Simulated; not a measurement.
CH4AlClSi: results and run times by method

CH4AlClSi has 8 atoms, and is taken here with a charge of −1 and with spin multiplicity 2. A run at the CAM-B3LYP-D3(BJ)/6-31G level (56 basis functions) took 7.0 s, on 2 threads of an Arm Neoverse V1. Every run below took under ten seconds.

Neighbour distances include: Al–Cl 2.09 Å, Al–Si 2.31 Å, Si–C 1.94 Å, Al–C 1.93 Å. Single points, computed with an electronic-structure code. Settings: unrestricted. Each run used 2 threads of an Arm Neoverse V1.

Method            Basis                      Energy (hartree)  Wall time  Notes
SVWN5             6-31++G** (108 functions)  −1030.74600       8.5 s      scalar-relativistic; also forces
CAM-B3LYP-D3(BJ)  6-31G (56 functions)       −1032.51607       7.0 s

No ratio is drawn from the two times, since the runs differ in settings.

The CAM-B3LYP-D3(BJ)/6-31G run was launched with:
    dft run in.yaml --threads 2 --pin off --events-out ev --progress --plain --max-ram 4352MiB

Times are wall-clock times, each measured once on a host shared with other jobs, which makes it rough. The times of the program are those of a development build of December 2026. Unless noted, its times include a search for a lower state from other starts. Results belong to these settings; their convergence is not shown here.
